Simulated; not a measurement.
# How long does B3LYP take for HfPH3ClF3?

HfPH3ClF3 has 9 atoms, and is taken here as neutral and with spin multiplicity 1. A geometry optimisation at the B3LYP/def2-SVP level (125 basis functions) finished in 74 s, on 4 threads of an Arm Neoverse V2.

Neighbour distances at the start: Hf–Cl 2.48 Å, Hf–F 1.90 to 1.91 Å, P–H 1.43 Å. No bond of normal length joins HfClF3 and PH3, which come within 2.58 Å. Geometry optimisation, run with an electronic-structure code. Settings: def2-SVP (125 functions); core potential. B3LYP took 74 s on 4 threads of an Arm Neoverse V2. Result: energy −1150.79670 hartree, dipole 0.12 D.

Neighbour distances at the start: Hf–Cl 2.36 Å, Hf–F 1.90 to 1.95 Å, P–H 1.43 Å. No bond of normal length joins HfClF3 and PH3, which come within 2.13 Å. Geometry optimisation, computed with an electronic-structure code. Settings: def2-SVP (125 functions); core potential. r²SCAN took 36 s on 4 threads of an Arm Neoverse V2. Result: energy −1150.58975 hartree, dipole 0.17 D.

The B3LYP run was launched with `dft run input.yaml --threads 4 --pin off --max-ram 5120MiB --backend cpu --events-out ev --progress --plain --runs-dir out`.

Each time is the wall time of a single run on a shared host, where other jobs can slow it. The program was a development build of December 2026, and later builds may differ in speed. Unless noted, its times include a search for a lower state from other starts. Results belong to these settings; their convergence is not shown here.
